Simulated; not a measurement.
# What PBE and PBE0 cost for TiH3OF3

TiH3OF3 has 8 atoms, and is taken here as neutral and with spin multiplicity 1. A geometry optimisation at the PBE0/def2-SVP level (102 basis functions) finished in 57 s, on 2 threads of an Intel Xeon 6975P-C (Granite Rapids).

Neighbour distances at the start: Ti–F 1.73 Å, Ti–O 1.86 Å, O–H 0.97 Å, H–H 0.72 Å. No bond of normal length joins TiHOF3 and H2, which come within 2.22 Å. Geometry optimisation, computed with an electronic-structure code. Settings: def2-SVP (102 functions). PBE0 took 57 s on 2 threads of an Intel Xeon 6975P-C (Granite Rapids). Result: energy −1225.29061 hartree, dipole 2.42 D.

Neighbour distances at the start: Ti–F 1.75 Å, Ti–O 1.87 Å, O–H 0.98 Å, H–H 0.72 Å. No bond of normal length joins TiHOF3 and H2, which come within 2.22 Å. Geometry optimisation, run with an electronic-structure code. Settings: def2-SVP (102 functions). PBE-D4 took 37 s on 2 threads of an Arm Neoverse V1. Result: energy −1225.30451 hartree, dipole 2.23 D.

The PBE0 run was launched with `dft run input.yaml --threads 2 --pin off --max-ram 3072MiB --backend cpu --events-out ev --progress --plain --runs-dir out`.

Times are wall-clock times, each measured once on a shared host, where other jobs can slow it. The program was a development build of December 2026, and later builds may differ in speed. Unless noted, its times include a search for a lower state from other starts. The results hold for the settings shown, and need not be converged.
